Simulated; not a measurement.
Timings for InGaN2H5: r²SCAN and PBE0

InGaN2H5 has 9 atoms, and is taken here with a charge of +1 and with spin multiplicity 3, which need not be its ground state. A run at the PBE0/def2-TZVPD level (229 basis functions) finished in 19 s, on 2 threads of an Intel Xeon Platinum 8259CL (Cascade Lake). Every run below took under a minute.

Neighbour distances: Ga–N 1.88 Å, Ga–H 1.54 Å, N–H 1.02 Å. No bond of normal length joins GaN2H5 and In, which come within 2.67 Å. Single point, run with an electronic-structure code. Settings: def2-TZVPD (229 functions); unrestricted; core potential. PBE0 took 19 s on 2 threads of an Intel Xeon Platinum 8259CL (Cascade Lake). Result: energy −2226.89848 hartree.

Another geometry was used too. Neighbour distances: Ga–N 1.91 to 1.92 Å, Ga–H 1.54 Å, N–H 1.02 Å. No bond of normal length joins GaN2H5 and In, which come within 2.73 Å. Single point, run with an electronic-structure code. Settings: def2-SVP (111 functions); unrestricted; no search from other starts; core potential. r²SCAN-D4 took 4.2 s on 2 threads of an Intel Xeon Platinum 8259CL (Cascade Lake). Result: energy −2226.89656 hartree.

The PBE0/def2-TZVPD run was launched with:
    dft run input.yaml --threads 2 --pin off --max-ram 4350MiB --events-out events.jsonl --progress --plain --runs-dir runs

Times are wall-clock times, each measured once on a shared host, where other jobs can slow it. The program was a development build of December 2026, and later builds may differ in speed. Unless noted, its times include a search for a lower state from other starts. The results hold for the settings shown, and need not be converged.
